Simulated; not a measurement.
# LaY5O9: results and run times by method

The system is a crystal of composition LaY5O9. A run at the HSE06 level (15 atoms, 4×4×2 k mesh) finished in 1.9 min, on one NVIDIA H100 GPU and 2 threads of an AMD EPYC 7R13 (Zen 3). Every run below took under five minutes.

Cell: 15 atoms, space group Cm, edges of 7.218, 7.218 and 8.711 Å, angles of 98.9°, 98.9° and 28.4°, 14.20 Å³ per atom. Single points with forces, stress and bands on a path, computed with an electronic-structure code. Settings: no spin polarisation. Each run used one NVIDIA H100 GPU and 2 threads of an AMD EPYC 7R13 (Zen 3).

| Method | Basis | k mesh | Gap (eV) | Pressure (GPa) | Largest force (eV/Å) | Wall time | Notes |
| --- | --- | --- | --- | --- | --- | --- | --- |
| PBE | PAW, 420 eV | 8×8×4 | 3.89 | 2.1 | 0.063 | 51 s |  |
| r²SCAN | PAW, 500 eV | 8×8×4 | 4.38 | 0.0 | 0.004 | 19 s |  |
| HSE06 | PAW, 420 eV | 4×4×2 | 5.42 | −1.1 | 0.104 | 1.9 min | also fields on a grid |
| PBE0 | PAW, 420 eV | 4×4×2 | 6.17 | −1.1 | 0.097 | 2.1 min |  |

No ratio to PBE is drawn for r²SCAN, HSE06 or PBE0, since the runs differ in settings.

Starting cell: 15 atoms, space group Cm, edges of 7.283, 7.283 and 8.747 Å, angles of 99.2°, 99.2° and 28.2°, 14.43 Å³ per atom. Relaxation of cell and atoms, computed with an electronic-structure code. Settings: plane waves to 500 eV with PAW; a 6×6×4 k mesh; no spin polarisation. r²SCAN took 67 s on one NVIDIA H100 GPU and 2 threads of an AMD EPYC 7R13 (Zen 3). Result: relaxed volume 14.20 Å³/atom, gap 4.38 eV.

Times are wall-clock times, each measured once on a shared host, where other jobs can slow it. Other jobs may have used the GPU too. The program was a development build of December 2026, and later builds may differ in speed. Gaps are read on the k mesh, which can miss the band edges. The results hold for the settings shown, and need not be converged.
